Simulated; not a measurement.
# How long does CCSD(T) take for BSi2H6Cl?

BSi2H6Cl (SMILES [SiH3][SiH2]BCl) has 10 atoms, and is taken here as neutral and with spin multiplicity 1. A run at the CCSD(T)/def2-TZVPP level (241 basis functions) took 7.3 min, on 2 threads of an Arm Neoverse V2.

Neighbour distances include: Si–Si 2.35 Å, B–Cl 1.74 Å, B–Si 2.00 Å, Si–H 1.49 Å. Single points, computed with an electronic-structure code. Hardware for each run: 2 threads of an Arm Neoverse V2.

| Method | Basis | Energy (hartree) | Correlation energy (hartree) | HOMO–LUMO gap (eV) | Dipole (D) | Wall time | Notes |
| --- | --- | --- | --- | --- | --- | --- | --- |
| LDA | def2-TZVPP (241 functions) | −1063.54146 | – | 3.24 | – | 1.9 s |  |
| BLYP-D4 | def2-TZVPP (241 functions) | −1067.67343 | – | 3.45 | – | 3.7 s |  |
| B97M-V | def2-TZVPP (241 functions) | −1067.43740 | – | 3.91 | – | 17 s |  |
| r²SCAN-D4 | def2-TZVPP (241 functions) | −1067.58841 | – | 3.88 | 0.48 | 9.0 s | also forces |
| HSE06-D4 | def2-TZVPP (241 functions) | −1067.23783 | – | 4.69 | – | 5.5 s |  |
| PBE0-D4 | def2-TZVPP (241 functions) | −1067.26180 | – | 5.46 | – | 6.5 s |  |
| r²SCAN0-D4 | def2-TZVPP (241 functions) | −1067.57832 | – | 5.76 | – | 9.0 s |  |
| PBE-QIDH | def2-TZVPP (241 functions) | −1066.99478 | – | – | – | 9.0 s | 16 frozen orbitals |
| MP2 | def2-QZVPP (447 functions) | −1066.21434 | −0.58511 | – | – | 29 s | 16 frozen orbitals |
| RPA@PBE | def2-TZVPP (241 functions) | −1066.55814 | −1.01836 | – | – | 7.0 s | 16 frozen orbitals |
| CCSD(T) | def2-TZVPP (241 functions) | −1066.23303 | −0.63532 | – | – | 7.3 min | 16 frozen orbitals |

At the same numerical settings on the same kind of machine, PBE-QIDH/def2-TZVPP took about 4.9 times as long as LDA/def2-TZVPP, RPA@PBE/def2-TZVPP about 3.8 times and CCSD(T)/def2-TZVPP about 240 times. No ratio to LDA/def2-TZVPP is drawn for r²SCAN-D4/def2-TZVPP or MP2/def2-QZVPP, since the runs differ in settings.

The CCSD(T)/def2-TZVPP run was launched with `dft run in.yaml --threads 2 --pin off --events-out ev --progress --plain --max-ram 4352MiB`.

Each time is the wall time of a single run on a host shared with other jobs, which makes it rough. The program was a development build of December 2026, and later builds may differ in speed. Unless noted, its times include a search for a lower state from other starts. Results belong to these settings; their convergence is not shown here.
